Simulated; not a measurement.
# What HF and r²SCAN cost for GeSiH2F

GeSiH2F has 5 atoms, and is taken here with a charge of +1 and with spin multiplicity 1. A run at the r²SCAN-D4/def2-SVP level (74 basis functions) took 0.94 s, on 1 thread of an Intel Xeon 6975P-C (Granite Rapids). Every run below took under ten seconds.

Neighbour distances: Ge–Si 2.72 Å, Ge–F 1.80 Å. No bond of normal length joins GeSiF, H and H, which come within 0.84 Å. Single points, computed with an electronic-structure code. Each one ran with 1 thread of an Intel Xeon 6975P-C (Granite Rapids).
- r²SCAN-D4 (def2-SVP, 74 functions; no search from other starts): 0.94 s; energy −2466.62303 hartree, HOMO–LUMO gap 0.30 eV
- HF (STO-3G, 34 functions): 0.16 s; energy −2436.20275 hartree

No cost ratio is given, since the runs differ in settings.

The r²SCAN-D4/def2-SVP run was launched with `dft run input.yaml --threads 1 --pin off --max-ram 2610MiB --events-out events.jsonl --progress --plain --runs-dir runs`.

Each time is the wall time of a single run on a host shared with other jobs, which makes it rough. The times of the program are those of a development build of December 2026. Unless noted, its times include a search for a lower state from other starts. Results belong to these settings; their convergence is not shown here.
